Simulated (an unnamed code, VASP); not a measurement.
# What PBE and PBE0 cost for W18HSe36

The system is a supercell of composition W18HSe36 with a charge of +1 per cell. A run at the PBE0 level (55 atoms, 1×1×1 k mesh) took 9.9 min in VASP, on one NVIDIA H100 GPU and 4 MPI ranks on an AMD EPYC 7R13 (Zen 3).

Cell: 55 atoms, edges of 9.750, 9.750 and 12.826 Å, angles of 90°, 90° and 120°, 19.20 Å³ per atom. Single points with forces, stress and fields on a grid, run with VASP 6.6.1. Settings: a 1×1×1 k mesh; no spin polarisation.
- PBE (plane waves to 520 eV with PAW (H, Se, W_sv)): 20 min with 1 MPI rank on an Intel Xeon 6975P-C (Granite Rapids); largest force 0.056 eV/Å
- PBE0 (plane waves to 400 eV with PAW (H, Se, W_sv); PRECFOCK = Fast): 9.9 min on one NVIDIA H100 GPU and 4 MPI ranks on an AMD EPYC 7R13 (Zen 3); largest force 0.547 eV/Å

No cost ratio is given, since the runs differ in hardware and settings. The time of PBE0 includes a first step with PBE, which took 2.5 min.

Cell: 55 atoms, edges of 9.750, 9.750 and 12.826 Å, angles of 90°, 90° and 120°, 19.20 Å³ per atom. Its atoms' positions may differ from those above. Single points with forces, run with the unnamed code. Settings: a 1×1×1 shifted k mesh; no spin polarisation. Hardware for each run: one NVIDIA H100 GPU and 2 threads of an AMD EPYC 7R13 (Zen 3).
- LDA (plane waves to 420 eV with PAW (an earlier set)): gap 1.33 eV, largest force 0.498 eV/Å
- r²SCAN (plane waves to 500 eV with PAW (an earlier set)): gap 1.49 eV, largest force 0.393 eV/Å

Each step of the PBE0 run was launched with `mpirun -np 4 vasp_gam > vasp.out`.

Times are wall-clock times, each measured once on a shared host, where other jobs can slow it. Other jobs may have used the GPU too. Gaps lie between the cell's highest filled and lowest empty level on the k mesh. The 1×1×1 mesh is coarse, and a denser one would cost more. The results hold for the settings shown, and need not be converged.
